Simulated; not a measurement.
How long does PBE0 take for CH4BI?

CH4BI (SMILES BCI) has 7 atoms, and is taken here as neutral and with spin multiplicity 1. A geometry optimisation at the PBE0-D4/def2-TZVP level (136 basis functions) needed 66 s, on 2 threads of an Arm Neoverse V1.

Neighbour distances at the start: C–I 2.17 Å, B–C 1.56 Å, C–H 1.09 Å, B–H 1.17 Å. Geometry optimisation, run with an electronic-structure code. Settings: def2-TZVP (136 functions); core potential. PBE0-D4 took 66 s on 2 threads of an Arm Neoverse V1. Result: energy −363.00383 hartree, dipole 1.46 D.

Neighbour distances at the start: C–I 2.12 Å, B–C 1.53 Å, C–H 1.12 to 1.13 Å, B–H 1.12 to 1.24 Å. Geometry optimisation, run with an electronic-structure code. Settings: def2-SVP (74 functions); core potential. PBE-D4 took 23 s on 2 threads of an Arm Neoverse V2. Result: energy −362.87772 hartree, dipole 1.58 D.

The PBE0-D4/def2-TZVP run was launched with:
    dft run in.yaml --threads 2 --pin off --events-out ev --progress --plain --max-ram 4352MiB

Times are wall-clock times, each measured once on a host shared with other jobs, which makes it rough. The times of the program are those of a development build of December 2026. Unless noted, its times include a search for a lower state from other starts. Results belong to these settings; their convergence is not shown here.
